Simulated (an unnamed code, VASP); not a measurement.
How long does r²SCAN take for Al33?

The system is a supercell of composition Al33. A relaxation of the atoms at the r²SCAN level (33 atoms, 2×2×2 k mesh) needed 40 s in the unnamed code, on 4 threads of an AMD EPYC 9R14 (Zen 4).

Starting cell: 33 atoms, edges of 8.100 Å, angles of 90°, 16.10 Å³ per atom. Relaxation of the atoms, run with the unnamed code. Settings: plane waves to 500 eV with PAW; a 2×2×2 k mesh; no spin polarisation. r²SCAN took 40 s on 4 threads of an AMD EPYC 9R14 (Zen 4). Result: no gap.

Another structure of this composition, at the start: 33 atoms, edges of 8.080 Å, angles of 90°, 15.99 Å³ per atom. Relaxation of the atoms, computed with VASP 6.6.1. Settings: plane waves to 450 eV with PAW (Al); a 3×3×3 k mesh; no spin polarisation; PBE. Result: no gap.

The r²SCAN run was launched with:
    dft run input.yaml --threads 4 --pin off --max-ram 10240MiB --backend cpu --events-out ev --progress --plain --runs-dir out

Times are wall-clock times, each measured once on a shared host, where other jobs can slow it. The unnamed code was a development build of December 2026, and later builds may differ in speed. Results belong to these settings; their convergence is not shown here.
